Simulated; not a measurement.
Timings for SiOCl: PBE, CCSD(T) and more

SiOCl has 3 atoms, and is taken here as neutral and with spin multiplicity 4, which need not be its ground state. A run at the CCSD(T)/def2-QZVPP level (197 basis functions) finished in 2.8 min, on 4 threads of an Arm Neoverse V2.

Neighbour distances: Si–Cl 2.05 Å, Si–O 1.72 Å. Single points, computed with an electronic-structure code. Settings: unrestricted.

Method    Basis                       Energy (hartree)  Correlation energy (hartree)  Wall time  Hardware                                            Notes
LDA       cc-pVDZ (50 functions)      −821.59450        –                             3.8 s      1 thread, Arm Neoverse V1
PBE       cc-pVDZ (50 functions)      −824.38088        –                             7.5 s      1 thread, Arm Neoverse V1
r²SCAN    cc-pVDZ (50 functions)      −824.70885        –                             19 s       1 thread, Arm Neoverse V1
HF        cc-pVDZ (50 functions)      −823.23425        –                             1.9 s      1 thread, Arm Neoverse V1
B3LYP     cc-pVDZ (50 functions)      −824.82143        –                             6.5 s      1 thread, Arm Neoverse V1
PBE0      cc-pVDZ (50 functions)      −824.44510        –                             6.5 s      1 thread, Arm Neoverse V1
ωB97M-V   cc-pVDZ (50 functions)      −824.72723        –                             32 s       1 thread, Arm Neoverse V1
B2PLYP    cc-pVDZ (50 functions)      −824.45930        –                             9.5 s      1 thread, Arm Neoverse V1                           11 frozen orbitals
MP2       cc-pVDZ (50 functions)      −823.57342        −0.33916                      1.8 s      1 thread, Arm Neoverse V1                           no frozen orbitals
RPA@PBE   cc-pVDZ (50 functions)      −823.75798        −0.56843                      11 s       1 thread, Arm Neoverse V1                           11 frozen orbitals
CCSD(T)   cc-pVDZ (50 functions)      −823.59858        −0.36432                      9.5 s      1 thread, Arm Neoverse V1                           11 frozen orbitals
CCSD(T)   cc-pVTZ (98 functions)      −823.78744        −0.49099                      4.7 s      1 × NVIDIA H100 + 2 threads, AMD EPYC 7R13 (Zen 3)  11 frozen orbitals
CCSD(T)   def2-QZVPP (197 functions)  −823.85007        −0.53473                      2.8 min    4 threads, Arm Neoverse V2                          11 frozen orbitals
CCSDT(Q)  cc-pVDZ (50 functions)      −823.60075        −0.36649                      87 s       1 thread, Arm Neoverse V1                           11 frozen orbitals

No ratio to PBE/cc-pVDZ is drawn for the higher levels, because of different hardware or settings or searches for a lower state. CCSDT(Q)/cc-pVDZ lies 2.17 millihartree below CCSD(T)/cc-pVDZ.

The CCSD(T)/def2-QZVPP run was launched with:
    dft run in.yaml --threads 4 --pin off --events-out ev --progress --plain --max-ram 9574MiB

Times are wall-clock times, each measured once on a host shared with other jobs, which makes it rough. Other jobs may have used the GPU too. The program was a development build of December 2026, and later builds may differ in speed. Unless noted, its times include a search for a lower state from other starts. Results belong to these settings; their convergence is not shown here.
